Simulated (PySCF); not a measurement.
# What WP04 and CAM-B3LYP cost for C7H10O

C7H10O (SMILES O=CC1C2CCCC12) has 18 atoms, and is taken here as neutral and with spin multiplicity 1. An NMR calculation at the CAM-B3LYP/pcSseg-1 level (186 basis functions) took 34 s in PySCF, on 1 thread of an Arm Neoverse V1.

Neighbour distances: C–O 1.21 Å, C–C 1.46 to 1.54 Å, C–H 1.08 to 1.11 Å. NMR calculations, computed with PySCF 2.14.0 (with in-house routines). Settings: pcSseg-1 (186 functions); density fitting.

| Method | Mean C shielding (ppm) | Mean H shielding (ppm) | HOMO–LUMO gap (eV) | Wall time | Hardware | Notes |
| --- | --- | --- | --- | --- | --- | --- |
| CAM-B3LYP | 125.8 | 29.08 | 9.40 | 34 s | 1 thread, Arm Neoverse V1 | continuum solvent, dichloromethane |
| WP04 | 114.0 | 29.29 | 5.63 | 28 s | 1 thread, Arm Neoverse V2 | continuum solvent, water |

No cost ratio is given, since the runs differ in hardware and settings.

Times are wall-clock times, each measured once on a shared host, where other jobs can slow it. The results hold for the settings shown, and need not be converged.
